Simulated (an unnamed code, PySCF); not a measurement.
How long does CCSD(T) take for CH11FSi4?

CH11FSi4 (SMILES F[SiH2][SiH]([SiH3])C[SiH3]) has 17 atoms, and is taken here as neutral and with spin multiplicity 1. A run at the CCSD(T)/def2-SVP level (155 basis functions) needed 23 s in the unnamed code, on 4 threads of an Arm Neoverse V2.

Neighbour distances include: Si–Si 2.35 Å, Si–F 1.64 Å, Si–C 1.89 to 1.90 Å, Si–H 1.49 to 1.50 Å. Single points, computed with the unnamed code. Each run used 4 threads of an Arm Neoverse V2.

Method   Basis                       Energy (hartree)  Correlation energy (hartree)  Wall time  Notes
MP2      def2-TZVPP (384 functions)  −1300.53958       −0.93149                      11 s       22 frozen orbitals
CCSD(T)  def2-SVP (155 functions)    −1299.86795       −0.84657                      23 s       22 frozen orbitals

No ratio is drawn from the two times, since the runs differ in settings.

Another geometry was used too. Neighbour distances include: Si–Si 2.32 to 2.33 Å, Si–F 1.62 Å, Si–C 1.90 to 1.92 Å, Si–H 1.46 to 1.48 Å. NMR calculation with field gradients, computed with PySCF 2.14.0 (with in-house routines). Settings: pcSseg-1 (185 functions); density fitting; PBE0. Result: mean C shielding 202.7 ppm, mean H shielding 28.28 ppm, HOMO–LUMO gap 6.91 eV.

Another geometry was used too. Neighbour distances include: Si–Si 2.31 to 2.33 Å, Si–F 1.62 Å, Si–C 1.90 to 1.92 Å, Si–H 1.46 to 1.49 Å. Single point, computed with the unnamed code. Settings: def2-SVP (155 functions); no search from other starts. r²SCAN-D4 took 2.2 s on 4 threads of an Arm Neoverse V2. Result: energy −1301.93129 hartree.

The CCSD(T)/def2-SVP run was launched with:
    dft run input.yaml --threads 4 --pin off --max-ram 7830MiB --events-out events.jsonl --progress --plain --runs-dir runs

Each time is the wall time of a single run on a host shared with other jobs, which makes it rough. The unnamed code was a development build of December 2026, and later builds may differ in speed. Unless noted, its times include a search for a lower state from other starts. The results hold for the settings shown, and need not be converged.
